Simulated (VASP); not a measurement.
The cost of calculations on AmLaCl2

The system is a crystal of composition AmLaCl2. A run at the r²SCAN level (4 atoms, 4×4×4 k mesh) needed 27 min in VASP, with 1 MPI rank on an AMD EPYC 7R13 (Zen 3).

Cell: 4 atoms, space group P4/mmm, edges of 4.495 Å, angles of 90°, 22.71 Å³ per atom. Single points with forces and stress, run with VASP 6.6.1. Settings: a 4×4×4 k mesh; no spin polarisation. Hardware for each run: 1 MPI rank on an AMD EPYC 7R13 (Zen 3).

Method  Basis                     Gap (eV)  Pressure (GPa)  Wall time  Notes
PBE     PAW (Am, Cl, La), 500 eV  none      −0.2            2.4 min
r²SCAN  PAW (Am, Cl, La), 800 eV  none      0.6             27 min     also fields on a grid

No cost ratio is given, since the runs differ in settings. The time of r²SCAN includes a first step with PBE, which took 5.5 min.

Each step of the r²SCAN run was launched with:
    mpirun -np 1 vasp_std > vasp.out

Each time is the wall time of a single run on a shared host, where other jobs can slow it. The results hold for the settings shown, and need not be converged.
